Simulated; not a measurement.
Timings for C16H10: PBE and PBE0

C16H10 has 26 atoms, and is taken here with a charge of +1 and with spin multiplicity 2. A run at the PBE0-D4/def2-SVP level (274 basis functions) finished in 2.2 min, on 4 threads of an Arm Neoverse V1. Every run below took under five minutes.

Neighbour distances: C–C 1.39 to 1.47 Å, C–H 1.10 Å. Single points, computed with an electronic-structure code. Settings: def2-SVP (274 functions); unrestricted; no search from other starts. Each one ran with 4 threads of an Arm Neoverse V1.

Method   Energy (hartree)  Wall time  Notes
PBE-D4   −614.29744        14 s       started from an earlier run
PBE0-D4  −614.34177        2.2 min

No cost ratio is given, since the runs differ in settings.

The PBE0-D4 run was launched with:
    dft run in.yaml --threads 4 --pin off --events-out ev --progress --plain --max-ram 6963MiB

Each time is the wall time of a single run on a shared host, where other jobs can slow it. The program was a development build of December 2026, and later builds may differ in speed. Results belong to these settings; their convergence is not shown here.
